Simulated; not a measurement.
# The cost of calculations on CH5GaOSSi

CH5GaOSSi (SMILES [GaH2][SiH]1OCS1) has 10 atoms, and is taken here as neutral and with spin multiplicity 1. A run at the CCSD(T)/def2-TZVPP level (264 basis functions) needed 1.8 min, on 4 threads of an Intel Xeon Platinum 8581C (Emerald Rapids). Every run below took under five minutes.

Neighbour distances include: Ga–Si 2.41 Å, Si–S 2.15 Å, Si–O 1.68 Å, C–S 1.86 Å. Single points, run with an electronic-structure code. Hardware for each run: 4 threads of an Intel Xeon Platinum 8581C (Emerald Rapids).

| Method | Basis | Energy (hartree) | Correlation energy (hartree) | HOMO–LUMO gap (eV) | Dipole (D) | Wall time | Notes |
| --- | --- | --- | --- | --- | --- | --- | --- |
| BLYP-D4 | def2-TZVPP (264 functions) | −2729.01742 | – | 2.49 | – | 1.6 s |  |
| revPBE-D4 | def2-TZVPP (264 functions) | −2728.68642 | – | 2.61 | – | 1.4 s |  |
| B97M-V | def2-TZVPP (264 functions) | −2728.40626 | – | 2.90 | – | 5.5 s |  |
| r²SCAN-D4 | def2-TZVPP (264 functions) | −2728.84615 | – | 2.96 | 0.52 | 3.1 s | also forces |
| HSE06-D4 | def2-TZVPP (264 functions) | −2728.31517 | – | 3.65 | – | 2.9 s |  |
| PBE0-D4 | def2-TZVPP (264 functions) | −2728.33583 | – | 4.41 | – | 2.5 s |  |
| ωB97X-V | def2-TZVPP (264 functions) | −2728.64918 | – | 8.55 | – | 5.5 s |  |
| B2PLYP | def2-TZVPP (264 functions) | −2728.26737 | – | – | – | 4.2 s | 21 frozen orbitals |
| MP2 | def2-QZVPP (493 functions) | −2726.73109 | −1.21814 | – | – | 18 s | 21 frozen orbitals |
| RPA@PBE | def2-TZVPP (264 functions) | −2726.86161 | −1.50017 | – | – | 3.6 s | 21 frozen orbitals |
| CCSD(T) | def2-TZVPP (264 functions) | −2726.44321 | −0.99630 | – | – | 1.8 min | 21 frozen orbitals |

On like hardware and at like settings, B2PLYP/def2-TZVPP took about 2.7 times as long as BLYP-D4/def2-TZVPP, RPA@PBE/def2-TZVPP about 2.3 times and CCSD(T)/def2-TZVPP about 68 times. No ratio to BLYP-D4/def2-TZVPP is drawn for r²SCAN-D4/def2-TZVPP or MP2/def2-QZVPP, since the runs differ in settings.

The CCSD(T)/def2-TZVPP run was launched with `dft run in.yaml --threads 4 --pin off --events-out ev --progress --plain --max-ram 10444MiB`.

Each time is the wall time of a single run on a shared host, where other jobs can slow it. The times of the program are those of a development build of December 2026. Unless noted, its times include a search for a lower state from other starts. Results belong to these settings; their convergence is not shown here.
